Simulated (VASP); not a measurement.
# How long does r²SCAN take for K2Zn3SiAs4?

The system is a crystal of composition K2Zn3SiAs4. A run at the r²SCAN level (10 atoms, 6×6×6 k mesh) finished in 39 min in VASP, with 1 MPI rank on an AMD EPYC (Zen 5).

Cell: 10 atoms, space group C222, edges of 5.776, 5.783 and 7.812 Å, angles of 111.7°, 90° and 90°, 24.24 Å³ per atom. Single points with forces and stress, computed with VASP 6.6.1. Settings: a 6×6×6 k mesh; no spin polarisation. Hardware for each run: 1 MPI rank on an AMD EPYC (Zen 5).

| Method | Basis | Gap (eV) | Pressure (GPa) | Largest force (eV/Å) | Wall time |
| --- | --- | --- | --- | --- | --- |
| PBEsol | PAW (As, K_sv, Si, Zn), 500 eV | 0.15 | −2.4 | 0.248 | 8.5 min |
| r²SCAN | PAW (As, K_sv, Si, Zn), 550 eV | 0.51 | −2.0 | 0.363 | 39 min |

No cost ratio is given, since the runs differ in settings. The time of r²SCAN includes a first step with PBE, which took 10 min.

Each step of the r²SCAN run was launched with `mpirun -np 1 vasp_std > vasp.out`.

Each time is the wall time of a single run on a host shared with other jobs, which makes it rough. Gaps are read on the k mesh, which can miss the band edges. The results hold for the settings shown, and need not be converged.
